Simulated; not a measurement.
# Timings for C5H5BrClF: r²SCAN and PBE0

C5H5BrClF (SMILES FC1(Br)C=C(Cl)CC1) has 13 atoms, and is taken here as neutral and with spin multiplicity 3, which need not be its ground state. A run at the PBE0/def2-SVPD level (231 basis functions) needed 14 s, on 4 threads of an Arm Neoverse V1.

Neighbour distances include: C–Br 2.02 Å, C–Cl 1.73 Å, C–F 1.36 Å, C–C 1.34 to 1.54 Å. Single point, computed with an electronic-structure code. Settings: def2-SVPD (231 functions); unrestricted. PBE0 took 14 s on 4 threads of an Arm Neoverse V1. Result: energy −3326.17364 hartree.

Another geometry was used too. Neighbour distances include: C–Br 2.01 Å, C–Cl 1.70 Å, C–F 1.36 Å, C–C 1.33 to 1.53 Å. Single point, computed with an electronic-structure code. Settings: def2-SVP (159 functions); unrestricted; no search from other starts. r²SCAN-D4 took 6.0 s on 4 threads of an Arm Neoverse V1. Result: energy −3326.72373 hartree.

The PBE0/def2-SVPD run was launched with `dft run input.yaml --threads 4 --pin off --max-ram 7830MiB --events-out events.jsonl --progress --plain --runs-dir runs`.

Times are wall-clock times, each measured once on a shared host, where other jobs can slow it. The times of the program are those of a development build of December 2026. Unless noted, its times include a search for a lower state from other starts. Results belong to these settings; their convergence is not shown here.
